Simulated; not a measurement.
How long does CCSD(T) take for InSiH5O?

InSiH5O (SMILES [SiH3][O][InH2]) has 8 atoms, and is taken here as neutral and with spin multiplicity 1. A run at the CCSD(T)/def2-TZVP level (148 basis functions) took 44 s, on 1 thread of an Intel Xeon Platinum 8259CL (Cascade Lake). Every run below took under a minute.

Neighbour distances: In–O 2.01 Å, Si–O 1.64 Å, In–H 1.71 to 1.72 Å, Si–H 1.50 Å. Single points, computed with an electronic-structure code. Settings: core potential. Hardware for each run: 1 thread of an Intel Xeon Platinum 8259CL (Cascade Lake).

Method   Basis                       Energy (hartree)  Correlation energy (hartree)  HOMO–LUMO gap (eV)  Dipole (D)  Wall time  Notes
PBE0     def2-TZVPD (184 functions)  −557.71798        –                             6.22                2.67        11 s       also forces
CCSD(T)  def2-TZVP (148 functions)   −556.68923        −0.68994                      –                   –           44 s       10 frozen orbitals

No cost ratio is given, since the runs differ in settings.

Another geometry was used too. Neighbour distances: In–O 1.94 Å, Si–O 1.62 Å, In–H 1.70 to 1.71 Å, Si–H 1.47 Å. Single point, computed with an electronic-structure code. Settings: def2-SVP (83 functions); no search from other starts; core potential. r²SCAN-D4 took 2.2 s on 1 thread of an Intel Xeon Platinum 8259CL (Cascade Lake). Result: energy −557.71582 hartree, HOMO–LUMO gap 4.74 eV.

The CCSD(T)/def2-TZVP run was launched with:
    dft run input.yaml --threads 1 --pin off --max-ram 2610MiB --events-out events.jsonl --progress --plain --runs-dir runs

Times are wall-clock times, each measured once on a host shared with other jobs, which makes it rough. The times of the program are those of a development build of December 2026. Unless noted, its times include a search for a lower state from other starts. The results hold for the settings shown, and need not be converged.
